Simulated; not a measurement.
# The cost of calculations on C39H23F3O

C39H23F3O (SMILES COc1ccc(-c2ccc(C#Cc3ccc(C#Cc4ccc(C#Cc5ccc(C(F)=C(F)F)cc5)cc4)cc3)cc2)cc1) has 66 atoms, and is taken here as neutral and with spin multiplicity 3, which need not be its ground state. A run at the PBE0-D4/def2-SVP level (717 basis functions) needed 28 s, on one NVIDIA H100 GPU and 2 threads of an AMD EPYC 7R13 (Zen 3). Every run below took under a minute.

Neighbour distances: C–F 1.32 to 1.35 Å, C–O 1.36 to 1.42 Å, C–C 1.23 to 1.48 Å, C–H 1.10 to 1.11 Å. Single points, run with an electronic-structure code. Settings: def2-SVP (717 functions); unrestricted; no search from other starts; density fitting. Hardware for each run: one NVIDIA H100 GPU and 2 threads of an AMD EPYC 7R13 (Zen 3).

| Method | Energy (hartree) | Wall time | Notes |
| --- | --- | --- | --- |
| PBE-D4 | −1871.00182 | 14 s | started from an earlier run |
| PBE0-D4 | −1871.07532 | 28 s |  |

No ratio is drawn from the two times, since the runs differ in settings.

The PBE0-D4 run was launched with `dft run in.yaml --threads 2 --pin off --events-out ev --progress --plain --max-ram 32768MiB --backend cuda --devices 0, --max-vram 18GiB`.

Times are wall-clock times, each measured once on a shared host, where other jobs can slow it. Other jobs may have used the GPU too. The times of the program are those of a development build of December 2026. The results hold for the settings shown, and need not be converged.
